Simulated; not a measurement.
# The cost of calculations on Al6P6H18

Al6P6H18 has 30 atoms, and is taken here as neutral and with spin multiplicity 3, which need not be its ground state. A run at the PBE0-D4/def2-TZVP level (552 basis functions) took 23 s, on one NVIDIA H100 GPU and 2 threads of an AMD EPYC 7R13 (Zen 3). Every run below took under a minute.

Neighbour distances: Al–P 2.36 to 2.43 Å, P–H 1.43 Å, Al–H 1.60 to 1.62 Å. Single points, computed with an electronic-structure code. Settings: def2-TZVP (552 functions); unrestricted; no search from other starts; density fitting. Each run used one NVIDIA H100 GPU and 2 threads of an AMD EPYC 7R13 (Zen 3).
- PBE-D4 (started from an earlier run): 17 s; energy −3511.99679 hartree
- PBE0-D4: 23 s; energy −3512.31190 hartree

No ratio is drawn from the two times, since the runs differ in settings. A busy host probably lengthened the runs of PBE-D4 and PBE0-D4.

The PBE0-D4 run was launched with `dft run in.yaml --threads 2 --pin off --events-out ev --progress --plain --max-ram 32768MiB --backend cuda --devices 0, --max-vram 18GiB`.

Times are wall-clock times, each measured once on a shared host, where other jobs can slow it. Other jobs may have used the GPU too. The times of the program are those of a development build of December 2026. The results hold for the settings shown, and need not be converged.
